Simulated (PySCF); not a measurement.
# What B97-2 and PBE0 cost for C6H9F

C6H9F (SMILES CC1C(F)C12CC2) has 16 atoms, and is taken here as neutral and with spin multiplicity 1. An NMR calculation at the PBE0/pcSseg-1 level (164 basis functions) needed 36 s in PySCF, on 1 thread of an Arm Neoverse N1. Every run below took under a minute.

Neighbour distances: C–F 1.36 Å, C–C 1.47 to 1.51 Å, C–H 1.09 to 1.10 Å. NMR calculations, computed with PySCF 2.14.0 (with in-house routines). Settings: pcSseg-1 (164 functions); density fitting. Each one ran with 1 thread of an Arm Neoverse N1.
- B97-2: 33 s; mean C shielding 160.5 ppm, mean H shielding 30.01 ppm, HOMO–LUMO gap 8.73 eV
- PBE0 (continuum solvent, methanol): 36 s; mean C shielding 161.7 ppm, mean H shielding 29.80 ppm, HOMO–LUMO gap 9.10 eV

No cost ratio is given, since the runs differ in settings.

Each time is the wall time of a single run on a shared host, where other jobs can slow it. Results belong to these settings; their convergence is not shown here.
